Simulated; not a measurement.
# How long does r²SCAN take for CH2Ge3?

CH2Ge3 (SMILES [Ge]1[C]2=[GeH][GeH]12) has 6 atoms, and is taken here as neutral and with spin multiplicity 3, which need not be its ground state. A run at the r²SCAN-D4/def2-SVP level (120 basis functions) took 5.4 s, on 2 threads of an Arm Neoverse V2.

Neighbour distances: Ge–Ge 2.73 to 2.79 Å, Ge–C 1.85 to 2.09 Å, Ge–H 1.64 to 1.66 Å. Single points, run with an electronic-structure code. Settings: unrestricted. Each one ran with 2 threads of an Arm Neoverse V2.

| Method | Basis | Energy (hartree) | Wall time | Notes |
| --- | --- | --- | --- | --- |
| r²SCAN-D4 | def2-SVP (120 functions) | −6269.33628 | 5.4 s | no search from other starts |
| HF | STO-3G (61 functions) | −6193.60792 | 5.1 s |  |

No cost ratio is given, since the runs differ in settings.

The r²SCAN-D4/def2-SVP run was launched with `dft run input.yaml --threads 2 --pin off --max-ram 4350MiB --events-out events.jsonl --progress --plain --runs-dir runs`.

Each time is the wall time of a single run on a shared host, where other jobs can slow it. The program was a development build of December 2026, and later builds may differ in speed. Unless noted, its times include a search for a lower state from other starts. The results hold for the settings shown, and need not be converged.
